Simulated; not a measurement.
# The cost of calculations on C6H7BN2

C6H7BN2 (SMILES N#C[BH2-][n+]1ccccc1) has 16 atoms, and is taken here as neutral and with spin multiplicity 3, which need not be its ground state. A run at the PBE0/def2-SVPD level (236 basis functions) needed 32 s, on 4 threads of an Arm Neoverse V1. Every run below took under a minute.

Neighbour distances include: C–N 1.16 to 1.35 Å, C–C 1.39 to 1.40 Å, B–N 1.62 Å, B–C 1.58 Å. Single point, run with an electronic-structure code. Settings: def2-SVPD (236 functions); unrestricted. PBE0 took 32 s on 4 threads of an Arm Neoverse V1. Result: energy −366.36937 hartree.

Another geometry was used too. Neighbour distances include: C–N 1.15 to 1.33 Å, C–C 1.38 to 1.39 Å, B–N 1.56 Å, B–C 1.56 Å. Single point, run with an electronic-structure code. Settings: def2-SVP (161 functions); unrestricted; no search from other starts. r²SCAN-D4 took 8.1 s on 4 threads of an Arm Neoverse V1. Result: energy −366.57457 hartree.

The PBE0/def2-SVPD run was launched with `dft run input.yaml --threads 4 --pin off --max-ram 7830MiB --events-out events.jsonl --progress --plain --runs-dir runs`.

Times are wall-clock times, each measured once on a shared host, where other jobs can slow it. The times of the program are those of a development build of December 2026. Unless noted, its times include a search for a lower state from other starts. The results hold for the settings shown, and need not be converged.
